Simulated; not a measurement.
Li11F11: results and run times by method

Li11F11 has 22 atoms, and is taken here as neutral and with spin multiplicity 1. A run at the RPA@PBE/def2-SVP level (253 basis functions) took 25 s, on 4 threads of an Arm Neoverse V2, building on an earlier run.

Neighbour distances: Li–F 1.76 to 1.83 Å, Li–Li 2.41 to 3.18 Å. Single points, run with an electronic-structure code. Settings: no search from other starts. Each run used 4 threads of an Arm Neoverse V2.

Method     Basis                      Energy (hartree)  Correlation energy (hartree)  HOMO–LUMO gap (eV)  Wall time  Notes
PBE-D4     def2-SVP (253 functions)   −1180.41088       –                             6.59                10 s       started from an earlier run
r²SCAN-D4  def2-TZVP (495 functions)  −1182.55429       –                             7.81                25 s       started from an earlier run
HF         6-31G (198 functions)      −1177.30731       –                             16.18               4.1 s
B3LYP-D4   6-31G (198 functions)      −1182.64747       –                             8.72                12 s
PBE0-D4    def2-SVP (253 functions)   −1180.45979       –                             9.19                14 s       started from an earlier run
MP2        def2-SVP (253 functions)   −1178.72645       −2.27964                      –                   13 s       11 frozen orbitals; started from an earlier run
RPA@PBE    def2-SVP (253 functions)   −1179.59333       −3.27543                      –                   25 s       11 frozen orbitals; started from an earlier run

At the same numerical settings on the same kind of machine, B3LYP-D4/6-31G took about 3.0 times as long as HF/6-31G. No ratio to HF/6-31G is drawn for PBE0-D4/def2-SVP, MP2/def2-SVP or RPA@PBE/def2-SVP, since the runs differ in settings.

The RPA@PBE/def2-SVP run was launched with:
    dft run in.yaml --threads 4 --pin off --events-out ev --progress --plain --max-ram 6963MiB

Each time is the wall time of a single run on a host shared with other jobs, which makes it rough. The times of the program are those of a development build of December 2026. Results belong to these settings; their convergence is not shown here.
